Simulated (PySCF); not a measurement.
# C3H4OSi at 2 levels of theory: results, times and hardware

C3H4OSi (SMILES O=C1C=C[SiH2]1) has 9 atoms, and is taken here as neutral and with spin multiplicity 1. A run at the MP2/aug-pc-1 level (155 basis functions) needed 6.9 s in PySCF, on 1 thread of an Intel Xeon 6975P-C (Granite Rapids).

Neighbour distances include: Si–C 1.90 to 1.95 Å, C–O 1.20 Å, C–C 1.34 to 1.48 Å, Si–H 1.46 Å. NMR calculation with field gradients and fields on a grid, computed with PySCF 2.14.0 (with in-house routines). Settings: pcSseg-1 (112 functions); density fitting. PBE0 took 21 s on 1 thread of an Arm Neoverse N1. Result: mean C shielding −7.5 ppm, mean H shielding 24.81 ppm, HOMO–LUMO gap 5.03 eV.

Neighbour distances include: Si–C 1.90 to 1.95 Å, C–O 1.20 Å, C–C 1.34 to 1.48 Å, Si–H 1.46 Å. Single point, run with PySCF 2.14.0. Settings: aug-pc-1 (155 functions). MP2 (9 frozen orbitals) took 6.9 s on 1 thread of an Intel Xeon 6975P-C (Granite Rapids). Result: energy −480.29843 hartree, correlation energy −0.67477 hartree.

The MP2/aug-pc-1 run was launched with `OMP_NUM_THREADS=1 python job.py`.

Each time is the wall time of a single run on a host shared with other jobs, which makes it rough. Results belong to these settings; their convergence is not shown here.
